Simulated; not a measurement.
# What PBE and PBE0 cost for MoPt3

MoPt3 has 4 atoms, and is taken here with a charge of +1 and with spin multiplicity 2. A run at the PBE0-D4/def2-TZVP level (160 basis functions) took 21 s, on 4 threads of an Arm Neoverse V2, building on an earlier run. Every run below took under a minute.

Neighbour distances: Mo–Pt 2.24 Å. Single points, run with an electronic-structure code. Settings: def2-TZVP (160 functions); unrestricted; no search from other starts; core potential; started from an earlier run. Each run used 4 threads of an Arm Neoverse V2.

| Method | Energy (hartree) | Wall time |
| --- | --- | --- |
| PBE-D4 | −426.20549 | 21 s |
| r²SCAN-D4 | −426.18997 | 45 s |
| PBE0-D4 | −425.92391 | 21 s |

No ratio to PBE-D4 is drawn for r²SCAN-D4 or PBE0-D4, because of a start from an earlier run. ⟨S²⟩ of the unrestricted determinant reaches 1.77, against 0.75 for a pure spin state.

The PBE0-D4 run was launched with `dft run in.yaml --threads 4 --pin off --events-out ev --progress --plain --max-ram 3916MiB`.

Times are wall-clock times, each measured once on a shared host, where other jobs can slow it. The times of the program are those of a development build of December 2026. The results hold for the settings shown, and need not be converged.
